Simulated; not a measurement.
# What PBE and r²SCAN cost for BaGeF6

The system is a crystal of composition BaGeF6. A relaxation of cell and atoms at the r²SCAN level (8 atoms, 6×6×6 k mesh) took 2.1 min, on 1 thread of an Arm Neoverse V1. Every run below took under five minutes.

Starting cell: 8 atoms, space group R-3m, edges of 4.943 Å, angles of 98.4°, 14.55 Å³ per atom. Relaxations of cell and atoms, computed with an electronic-structure code. Settings: a 6×6×6 k mesh; no spin polarisation. Hardware for each run: 1 thread of an Arm Neoverse V1.

| Method | Basis | Relaxed volume (Å³/atom) | Gap (eV) | Wall time |
| --- | --- | --- | --- | --- |
| PBE-D3(BJ) | PAW, 420 eV | 14.22 | 5.72 | 85 s |
| r²SCAN | PAW, 500 eV | 13.82 | 7.07 | 2.1 min |

No cost ratio is given, since the runs differ in settings.

The r²SCAN run was launched with `dft run input.yaml --threads 1 --pin off --max-ram 2560MiB --backend cpu --events-out ev --progress --plain --runs-dir out`.

Times are wall-clock times, each measured once on a shared host, where other jobs can slow it. The times of the program are those of a development build of December 2026. Gaps are read on the k mesh, which can miss the band edges. The results hold for the settings shown, and need not be converged.
